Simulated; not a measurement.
# The cost of calculations on Y2Rh3Ga9

The system is a periodic cell of composition Y2Rh3Ga9. A run at the r²SCAN level (28 atoms, 5×5×4 k mesh) finished in 11 min, on 2 threads of an Arm Neoverse N1.

Cell: 28 atoms, space group Cmcm, edges of 7.479, 7.479 and 9.496 Å, angles of 90°, 90° and 60.3°, 16.47 Å³ per atom. Single points with forces, stress, populations and field gradients, run with an electronic-structure code. Settings: a 5×5×4 k mesh; no spin polarisation. Each run used 2 threads of an Arm Neoverse N1.

| Method | Basis | Gap (eV) | Pressure (GPa) | Largest force (eV/Å) | Wall time |
| --- | --- | --- | --- | --- | --- |
| PBE | PAW, 420 eV | none | 3.3 | 0.112 | 5.3 min |
| r²SCAN | PAW, 500 eV | none | −0.1 | 0.012 | 11 min |

No ratio is drawn from the two times, since the runs differ in settings.

The r²SCAN run was launched with `dft run input.yaml --threads 2 --pin off --max-ram 5120MiB --backend cpu --events-out ev --progress --plain --runs-dir out`.

Times are wall-clock times, each measured once on a shared host, where other jobs can slow it. The times of the program are those of a development build of December 2026. The results hold for the settings shown, and need not be converged.
